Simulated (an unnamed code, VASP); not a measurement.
# The cost of calculations on Y3Au

The system is a crystal of composition Y3Au. A relaxation of cell and atoms at the r²SCAN level (4 atoms, 8×8×8 k mesh) finished in 12 min in VASP, with 1 MPI rank on an AMD EPYC (Zen 5).

Starting cell: 4 atoms, space group Pm-3m, edges of 4.719 Å, angles of 90°, 26.27 Å³ per atom. Relaxation of cell and atoms, run with VASP 6.6.1. Settings: plane waves to 550 eV with PAW (Au, Y_sv); an 8×8×8 k mesh; no spin polarisation. r²SCAN took 12 min with 1 MPI rank on an AMD EPYC (Zen 5). Result: relaxed volume 26.29 Å³/atom, no gap.

The time of r²SCAN includes a first relaxation with PBE, which took 2.3 min.

Starting cell: 4 atoms, space group Pm-3m, edges of 4.721 Å, angles of 90°, 26.31 Å³ per atom. Relaxation of cell and atoms, computed with the unnamed code. Settings: plane waves to 420 eV with PAW; a 10×10×10 k mesh; no spin polarisation; PBE. Result: relaxed volume 26.54 Å³/atom, no gap.

Each step of the r²SCAN run was launched with `mpirun -np 1 vasp_std > vasp.out`.

Each time is the wall time of a single run on a shared host, where other jobs can slow it. Results belong to these settings; their convergence is not shown here.
